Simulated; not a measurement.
# Li2TiF6 at 2 levels of theory: results, times and hardware

The system is a crystal of composition Li2TiF6. A relaxation of cell and atoms at the r²SCAN level (18 atoms, 4×4×4 k mesh) finished in 3.4 min, on 1 thread of an Arm Neoverse V1. Every run below took under five minutes.

Starting cell: 18 atoms, space group P4_2/mnm, edges of 4.711, 4.711 and 9.042 Å, angles of 90°, 11.15 Å³ per atom. Relaxations of cell and atoms, computed with an electronic-structure code. Settings: a 4×4×4 k mesh; no spin polarisation.

| Method | Basis | Relaxed volume (Å³/atom) | Gap (eV) | Wall time | Hardware |
| --- | --- | --- | --- | --- | --- |
| PBE | PAW, 420 eV | 11.20 | 4.52 | 59 s | 1 thread, Arm Neoverse V2 |
| r²SCAN | PAW, 500 eV | 10.53 | 5.11 | 3.4 min | 1 thread, Arm Neoverse V1 |

No cost ratio is given, since the runs differ in hardware and settings.

The r²SCAN run was launched with `dft run input.yaml --threads 1 --pin off --max-ram 2560MiB --backend cpu --events-out ev --progress --plain --runs-dir out`.

Each time is the wall time of a single run on a shared host, where other jobs can slow it. The times of the program are those of a development build of December 2026. Gaps are read on the k mesh, which can miss the band edges. Results belong to these settings; their convergence is not shown here.
